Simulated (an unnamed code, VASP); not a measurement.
# What r²SCAN and HSE06 cost for Rb2TaCuS4

The system is a crystal of composition Rb2TaCuS4. A run at the HSE06 level (16 atoms, 2×2×2 k mesh) needed 4.9 min in the unnamed code, on 6 threads of an Intel Xeon Platinum 8488C (Sapphire Rapids).

Cell: 16 atoms, space group Fddd, edges of 13.810, 12.331 and 7.366 Å, angles of 85.1°, 62.8° and 32.1°, 28.55 Å³ per atom. Single points with forces, stress, DOS, Bader charges, populations and fields on a grid, computed with the unnamed code. Settings: no spin polarisation. Hardware for each run: 6 threads of an Intel Xeon Platinum 8488C (Sapphire Rapids).

| Method | Basis | k mesh | Gap (eV) | Pressure (GPa) | Largest force (eV/Å) | Wall time | Notes |
| --- | --- | --- | --- | --- | --- | --- | --- |
| r²SCAN | PAW (an earlier set), 500 eV | 4×4×4 | 2.60 | 0.0 | 0.006 | 98 s | also bands on a path |
| HSE06 | PAW (an earlier set), 420 eV | 2×2×2 | 3.45 | 0.4 | 0.212 | 4.9 min | also bands on a path |
| PBE0 | PAW (an earlier set), 420 eV | 2×2×2 | 4.19 | 0.4 | 0.211 | 2.2 min |  |

No ratio to r²SCAN is drawn for HSE06 or PBE0, since the runs differ in settings.

The cell is the same as above. Single point with forces, stress and fields on a grid, run with VASP 6.6.1. Settings: plane waves to 520 eV with PAW (Cu, Rb_sv, S, Ta_pv); a 2×2×2 k mesh; no spin polarisation; HSE06 (PRECFOCK = Fast) on one NVIDIA H100 GPU and 4 MPI ranks on an AMD EPYC 7R13 (Zen 3). Result: gap 3.43 eV, pressure 0.2 GPa, largest force 0.258 eV/Å.

Starting cell: 16 atoms, space group Fddd, edges of 13.708, 12.251 and 7.313 Å, angles of 85°, 62.9° and 32.1°, 28.19 Å³ per atom. Relaxation of cell and atoms, computed with the unnamed code. Settings: plane waves to 500 eV with PAW (an earlier set); a 4×4×4 k mesh; no spin polarisation. r²SCAN took 89 s on 6 threads of an Intel Xeon Platinum 8488C (Sapphire Rapids). Result: relaxed volume 28.55 Å³/atom, gap 2.60 eV.

The HSE06 (unnamed code) run was launched with `dft run input.yaml --threads 6 --pin off --max-ram 14336MiB --backend cpu --events-out ev --progress --plain --runs-dir out`.

Each time is the wall time of a single run on a host shared with other jobs, which makes it rough. The times of the unnamed code are those of a development build of December 2026. Gaps are read on the k mesh, which can miss the band edges. The results hold for the settings shown, and need not be converged.
